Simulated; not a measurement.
Timings for CH6BSb: PBE0 and CCSD(T)

CH6BSb has 9 atoms, and is taken here as neutral and with spin multiplicity 1. A run at the CCSD(T)/def2-TZVP level (148 basis functions) needed 24 s, on 2 threads of an Arm Neoverse V2.

Neighbour distances include: C–Sb 2.23 Å, B–Sb 2.77 Å, B–C 1.54 Å, Sb–H 1.72 to 1.73 Å. Single points, run with an electronic-structure code. Settings: core potential. Each run used 2 threads of an Arm Neoverse V2.

Method   Basis                       Energy (hartree)  Correlation energy (hartree)  HOMO–LUMO gap (eV)  Dipole (D)  Wall time  Notes
PBE0     def2-TZVPD (184 functions)  −306.72313        –                             6.58                1.74        3.9 s      also forces
CCSD(T)  def2-TZVP (148 functions)   −305.97289        −0.67989                      –                   –           24 s       6 frozen orbitals

No cost ratio is given, since the runs differ in settings.

The CCSD(T)/def2-TZVP run was launched with:
    dft run input.yaml --threads 2 --pin off --max-ram 4350MiB --events-out events.jsonl --progress --plain --runs-dir runs

Each time is the wall time of a single run on a shared host, where other jobs can slow it. The times of the program are those of a development build of December 2026. Unless noted, its times include a search for a lower state from other starts. Results belong to these settings; their convergence is not shown here.
